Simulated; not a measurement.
# Li2O at 2 levels of theory: results, times and hardware

The system is a periodic cell of composition Li2O. A run at the r²SCAN level (96 atoms, 1×1×1 shifted k mesh) finished in 36 s, on 7 threads of an Arm Neoverse V2. Every run below took under a minute.

Cell: 96 atoms, space group P1, edges of 9.160 Å, angles of 90°, 8.01 Å³ per atom. Single points with forces, populations and analysis of states, run with an electronic-structure code. Settings: a 1×1×1 shifted k mesh; no spin polarisation; symmetry off. Each run used 7 threads of an Arm Neoverse V2.

| Method | Basis | Gap (eV) | Largest force (eV/Å) | Wall time |
| --- | --- | --- | --- | --- |
| PBE | PAW, 420 eV | 3.70 | 10.296 | 20 s |
| r²SCAN | PAW, 500 eV | 4.32 | 10.431 | 36 s |

No ratio is drawn from the two times, since the runs differ in settings. The forces show that the atoms are well away from equilibrium.

The r²SCAN run was launched with `dft run in.yaml --threads 7 --pin off --max-ram 13300MiB --runs-dir r --events-out ev --progress --plain`.

Times are wall-clock times, each measured once on a host shared with other jobs, which makes it rough. The times of the program are those of a development build of December 2026. Gaps are read on the k mesh, which can miss the band edges. Results belong to these settings; their convergence is not shown here.
